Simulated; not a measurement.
# What PBE and CCSD(T) cost for AlBH2Cl

AlBH2Cl (SMILES [BH2][Al][Cl]) has 5 atoms, and is taken here as neutral and with spin multiplicity 2. A run at the CCSD(T)/def2-TZVPP level (143 basis functions) needed 35 s, on 2 threads of an Arm Neoverse V1. Every run below took under a minute.

Neighbour distances: Al–Cl 2.09 Å, Al–B 2.01 Å, B–H 1.19 Å. Single points, computed with an electronic-structure code. Settings: def2-TZVPP (143 functions); unrestricted. Each run used 2 threads of an Arm Neoverse V1.

| Method | Energy (hartree) | Correlation energy (hartree) | Wall time | Notes |
| --- | --- | --- | --- | --- |
| PBE-D4 | −728.33413 | – | 2.2 s |  |
| r²SCAN-D4 | −728.62639 | – | 5.5 s |  |
| B3LYP-D4 | −728.74946 | – | 3.3 s |  |
| PBE0-D4 | −728.39916 | – | 3.2 s |  |
| ωB97M-V | −728.63879 | – | 11 s |  |
| CCSD(T) | −727.69708 | −0.40460 | 35 s | 11 frozen orbitals |

No ratio to PBE-D4 is drawn for the higher levels, because of different settings or searches for a lower state.

Neighbour distances at the start: Al–Cl 2.11 Å, Al–B 2.02 Å, B–H 1.22 Å. Geometry optimisation, computed with an electronic-structure code. Settings: def2-TZVP; unrestricted. MP2 took 52 s on 1 thread of an Arm Neoverse V1. Result: energy −727.63098 hartree, correlation energy −0.34197 hartree.

The CCSD(T)/def2-TZVPP run was launched with `dft run in.yaml --threads 2 --pin off --events-out ev --progress --plain --max-ram 4352MiB`.

Each time is the wall time of a single run on a host shared with other jobs, which makes it rough. The times of the program are those of a development build of December 2026. Unless noted, its times include a search for a lower state from other starts. The results hold for the settings shown, and need not be converged.
